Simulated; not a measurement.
# What PBE and CCSD(T) cost for ZnH4SO

ZnH4SO has 7 atoms, and is taken here as neutral and with spin multiplicity 1. A run at the CCSD(T)/def2-TZVPP level (193 basis functions) took 51 s, on 4 threads of an Arm Neoverse V1. Every run below took under a minute.

Neighbour distances: Zn–O 1.80 Å, Zn–H 1.53 Å, S–H 1.34 Å, O–H 0.96 Å. No bond of normal length joins ZnH2O and H2S, which come within 2.90 Å. The geometry need not be a minimum. Single points, run with an electronic-structure code. Each one ran with 4 threads of an Arm Neoverse V1.

| Method | Basis | Energy (hartree) | Correlation energy (hartree) | HOMO–LUMO gap (eV) | Wall time | Notes |
| --- | --- | --- | --- | --- | --- | --- |
| BLYP-D4 | def2-TZVPP (193 functions) | −2255.34935 | – | – | 2.0 s |  |
| PBE-D4 | def2-TZVPP (193 functions) | −2254.75288 | – | – | 1.5 s |  |
| B97M-V | def2-TZVPP (193 functions) | −2254.79240 | – | – | 7.5 s |  |
| r²SCAN-D4 | def2-TZVPP (193 functions) | −2255.19484 | – | – | 3.7 s |  |
| HF | STO-3G (36 functions) | −2226.49795 | – | – | 0.40 s |  |
| B3LYP-D4 | def2-TZVPP (193 functions) | −2255.35497 | – | – | 3.5 s |  |
| PBE0-D4 | def2-TZVPP (193 functions) | −2254.80215 | – | 7.41 | 2.7 s |  |
| ωB97M-V | def2-TZVPP (193 functions) | −2255.11899 | – | – | 8.5 s |  |
| PBE-QIDH | def2-TZVPP (193 functions) | −2254.45833 | – | – | 6.0 s | 15 frozen orbitals |
| MP2 | def2-QZVPP (347 functions) | −2253.66626 | −1.03428 | – | 22 s | 15 frozen orbitals |
| RPA@PBE | def2-TZVPP (193 functions) | −2253.89377 | −1.38797 | – | 4.0 s | 15 frozen orbitals |
| CCSD(T) | def2-TZVPP (193 functions) | −2253.54846 | −0.97421 | – | 51 s | 15 frozen orbitals |

On like hardware and at like settings, PBE-QIDH/def2-TZVPP took about 4.0 times as long as PBE-D4/def2-TZVPP, RPA@PBE/def2-TZVPP about 2.6 times and CCSD(T)/def2-TZVPP about 34 times. No ratio to PBE-D4/def2-TZVPP is drawn for MP2/def2-QZVPP, since the runs differ in settings.

The CCSD(T)/def2-TZVPP run was launched with `dft run in.yaml --threads 4 --pin off --events-out ev --progress --plain --max-ram 9574MiB`.

Times are wall-clock times, each measured once on a shared host, where other jobs can slow it. The times of the program are those of a development build of December 2026. Unless noted, its times include a search for a lower state from other starts. Results belong to these settings; their convergence is not shown here.
